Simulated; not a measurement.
How long does HSE06 take for TiS2?

TiS2 has 3 atoms, and is taken here with a charge of −1 and with spin multiplicity 2. A run at the HSE06-D4/def2-TZVPD level (140 basis functions) finished in 8.5 s, on 4 threads of an Arm Neoverse V2, building on an earlier run. Every run below took under a minute.

Neighbour distances: Ti–S 2.33 Å, S–S 2.10 Å. Single points, computed with an electronic-structure code. Settings: def2-TZVPD (140 functions); unrestricted; no search from other starts; started from an earlier run. Each one ran with 4 threads of an Arm Neoverse V2.

Method     Energy (hartree)  Wall time  Notes
BLYP-D4    −1645.96133       6.0 s
PBE-D4     −1645.37315       3.9 s      also forces
r²SCAN-D4  −1645.84323       15 s
HSE06-D4   −1645.42824       8.5 s
PBE0-D4    −1645.45102       8.0 s

No ratio to PBE-D4 is drawn for r²SCAN-D4, HSE06-D4 or PBE0-D4, since the runs differ in settings. The highest filled level lies above zero in at least one run, where the extra charge is then held only by the finite basis. ⟨S²⟩ of the unrestricted determinant reaches 1.61, against 0.75 for a pure spin state.

The HSE06-D4 run was launched with:
    dft run in.yaml --threads 4 --pin off --events-out ev --progress --plain --max-ram 3916MiB

Times are wall-clock times, each measured once on a shared host, where other jobs can slow it. The program was a development build of December 2026, and later builds may differ in speed. The results hold for the settings shown, and need not be converged.
